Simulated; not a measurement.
CsCu2Br3: results and run times by method

The system is a crystal of composition CsCu2Br3. A run at the PBE0 level (12 atoms, 2×2×4 k mesh) finished in 1.8 min, on 4 threads of an AMD EPYC 9R14 (Zen 4).

Starting cell: 12 atoms, space group Cmcm, edges of 7.904, 7.904 and 5.813 Å, angles of 90°, 90° and 102.7°, 29.52 Å³ per atom. Relaxations of cell and atoms, computed with an electronic-structure code. Settings: a 4×4×6 k mesh; no spin polarisation.

Method  Basis                         Relaxed volume (Å³/atom)  Gap (eV)  Wall time  Hardware
PBE     PAW, 420 eV                   32.49                     1.70      21 min     1 thread, Arm Neoverse V2
r²SCAN  PAW (an earlier set), 500 eV  29.37                     1.89      3.0 min    4 threads, AMD EPYC 9R14 (Zen 4)

No ratio is drawn from the two times, since the runs differ in hardware and settings.

Another cell: 12 atoms, space group Cmcm, edges of 7.945, 7.945 and 5.784 Å, angles of 90°, 90° and 105.1°, 29.37 Å³ per atom. Single point with forces, stress, DOS, Bader charges, populations and fields on a grid, computed with an electronic-structure code. Settings: plane waves to 420 eV with PAW (an earlier set); a 2×2×4 k mesh; no spin polarisation. PBE0 took 1.8 min on 4 threads of an AMD EPYC 9R14 (Zen 4). Result: gap 3.78 eV, pressure 0.9 GPa, largest force 0.152 eV/Å.

The PBE0 run was launched with:
    dft run input.yaml --threads 4 --pin off --max-ram 10240MiB --backend cpu --events-out ev --progress --plain --runs-dir out

Times are wall-clock times, each measured once on a host shared with other jobs, which makes it rough. The times of the program are those of a development build of December 2026. Gaps are read on the k mesh, which can miss the band edges. The results hold for the settings shown, and need not be converged.
